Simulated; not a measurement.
# What PBE and CCSDT(Q) cost for BSiN

BSiN has 3 atoms, and is taken here as neutral and with spin multiplicity 3, which need not be its ground state. A run at the CCSDT(Q)/cc-pVTZ level (94 basis functions) finished in 55 s, on one NVIDIA H100 GPU and 2 threads of an AMD EPYC 7R13 (Zen 3). Every run below took under a minute.

Neighbour distances: Si–N 1.67 Å, B–N 1.27 Å. Single points, run with an electronic-structure code.

| Method | Basis | Energy (hartree) | Correlation energy (hartree) | Wall time | Hardware | Notes |
| --- | --- | --- | --- | --- | --- | --- |
| PBE | cc-pVTZ (94 functions) | −368.76310 | – | 10 s | 1 × NVIDIA H100 + 2 threads, AMD EPYC 7R13 (Zen 3) | unrestricted |
| revPBE | cc-pVTZ (94 functions) | −368.93309 | – | 11 s | 1 × NVIDIA H100 + 2 threads, AMD EPYC 7R13 (Zen 3) | unrestricted |
| r²SCAN | cc-pVTZ (94 functions) | −368.94283 | – | 11 s | 1 × NVIDIA H100 + 2 threads, AMD EPYC 7R13 (Zen 3) | unrestricted |
| HF | cc-pVTZ (94 functions) | −368.02432 | – | 2.4 s | 1 thread, AMD EPYC 7R13 (Zen 3) | unrestricted |
| B3LYP | cc-pVTZ (94 functions) | −369.03483 | – | 11 s | 1 × NVIDIA H100 + 2 threads, AMD EPYC 7R13 (Zen 3) | unrestricted |
| PBE0 | cc-pVTZ (94 functions) | −368.78916 | – | 10 s | 1 × NVIDIA H100 + 2 threads, AMD EPYC 7R13 (Zen 3) | unrestricted |
| ωB97M-V | cc-pVTZ (94 functions) | −368.96714 | – | 12 s | 1 × NVIDIA H100 + 2 threads, AMD EPYC 7R13 (Zen 3) | unrestricted |
| B2PLYP | cc-pVTZ (94 functions) | −368.82977 | – | 20 s | 1 × NVIDIA H100 + 2 threads, AMD EPYC 7R13 (Zen 3) | 7 frozen orbitals; unrestricted |
| RPA@PBE | cc-pVTZ (94 functions) | −368.56106 | −0.57096 | 16 s | 1 × NVIDIA H100 + 2 threads, AMD EPYC 7R13 (Zen 3) | 7 frozen orbitals; unrestricted |
| MRCISD+Q(6,4) | 6-31G (31 functions) | −368.11143 | – | 7.5 s | 1 thread, Intel Xeon Platinum 8259CL (Cascade Lake) | frozen core; restricted open-shell |
| CCSD(T) | cc-pVTZ (94 functions) | −368.38882 | −0.36448 | 26 s | 1 × NVIDIA H100 + 2 threads, AMD EPYC 7R13 (Zen 3) | 7 frozen orbitals; unrestricted |
| CCSD(T) | def2-QZVPP (184 functions) | −368.42057 | −0.38524 | 40 s | 4 threads, Arm Neoverse V1 | 7 frozen orbitals; unrestricted |
| CCSDT | 6-31G (31 functions) | −368.11807 | −0.20668 | 3.6 s | 1 thread, Intel Xeon Platinum 8259CL (Cascade Lake) | 7 frozen orbitals; restricted open-shell; no search from other starts |
| CCSDT(Q) | cc-pVTZ (94 functions) | −368.39168 | −0.36734 | 55 s | 1 × NVIDIA H100 + 2 threads, AMD EPYC 7R13 (Zen 3) | 7 frozen orbitals; unrestricted |

No ratio to PBE/cc-pVTZ is drawn for the higher levels, because of different hardware or settings or searches for a lower state. CCSDT(Q)/cc-pVTZ lies 2.86 millihartree below CCSD(T)/cc-pVTZ.

Another geometry was used too. Neighbour distances: Si–N 1.58 Å, B–N 1.37 Å. Single points, computed with an electronic-structure code. Settings: cc-pVDZ (46 functions). Each one ran with 1 thread of an Intel Xeon at 2.5 GHz.

| Method | Energy (hartree) | Correlation energy (hartree) | Wall time | Notes |
| --- | --- | --- | --- | --- |
| PBE | −368.71706 | – | 6.5 s | unrestricted |
| MP2 | −368.24361 | −0.28845 | 2.5 s | 7 frozen orbitals; restricted open-shell; no search from other starts |

No cost ratio is given, since the runs differ in settings. A busy host probably lengthened the runs of PBE and MP2.

The CCSDT(Q)/cc-pVTZ run was launched with `dft run in.yaml --threads 2 --pin off --events-out ev --progress --plain --max-ram 24576MiB --backend cuda --devices 0, --max-vram 18GiB`.

Each time is the wall time of a single run on a host shared with other jobs, which makes it rough. Other jobs may have used the GPU too. The times of the program are those of a development build of December 2026. Unless noted, its times include a search for a lower state from other starts. The results hold for the settings shown, and need not be converged.
